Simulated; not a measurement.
# C2HFN2S: results and run times by method

C2HFN2S (SMILES Fc1ncns1) has 7 atoms, and is taken here as neutral and with spin multiplicity 3, which need not be its ground state. A run at the PBE0/def2-TZVPD level (243 basis functions) finished in 22 s, on 2 threads of an Intel Xeon at 2.7 GHz. Every run below took under a minute.

Neighbour distances include: N–S 1.68 Å, C–S 1.74 Å, C–F 1.31 Å, C–N 1.29 to 1.37 Å. Single point, computed with an electronic-structure code. Settings: def2-TZVPD (243 functions); unrestricted. PBE0 took 22 s on 2 threads of an Intel Xeon at 2.7 GHz. Result: energy −683.87205 hartree.

Another geometry was used too. Neighbour distances include: N–S 1.63 Å, C–S 1.75 Å, C–F 1.31 Å, C–N 1.29 to 1.35 Å. Single point, computed with an electronic-structure code. Settings: def2-SVP (93 functions); unrestricted; no search from other starts. r²SCAN-D4 took 2.8 s on 2 threads of an Intel Xeon at 2.7 GHz. Result: energy −683.66700 hartree.

The PBE0/def2-TZVPD run was launched with `dft run input.yaml --threads 2 --pin off --max-ram 4350MiB --events-out events.jsonl --progress --plain --runs-dir runs`.

Each time is the wall time of a single run on a host shared with other jobs, which makes it rough. The times of the program are those of a development build of December 2026. Unless noted, its times include a search for a lower state from other starts. Results belong to these settings; their convergence is not shown here.
